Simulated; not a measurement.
# Timings for C4H2FN: HF and r²SCAN

C4H2FN (SMILES N#CC1=C(F)C1) has 8 atoms, and is taken here as neutral and with spin multiplicity 1. A run at the r²SCAN-D4/def2-SVP level (94 basis functions) took 1.4 s, on 2 threads of an Intel Xeon at 2.7 GHz. Every run below took under ten seconds.

Neighbour distances: C–F 1.31 Å, C–N 1.15 Å, C–C 1.31 to 1.54 Å, C–H 1.08 Å. Single points, run with an electronic-structure code. Each one ran with 2 threads of an Intel Xeon at 2.7 GHz.
- r²SCAN-D4 (def2-SVP, 94 functions; no search from other starts): 1.4 s; energy −307.69665 hartree
- HF (STO-3G, 32 functions): 0.20 s; energy −302.41018 hartree

No cost ratio is given, since the runs differ in settings.

The r²SCAN-D4/def2-SVP run was launched with `dft run input.yaml --threads 2 --pin off --max-ram 4350MiB --events-out events.jsonl --progress --plain --runs-dir runs`.

Times are wall-clock times, each measured once on a shared host, where other jobs can slow it. The program was a development build of December 2026, and later builds may differ in speed. Unless noted, its times include a search for a lower state from other starts. Results belong to these settings; their convergence is not shown here.
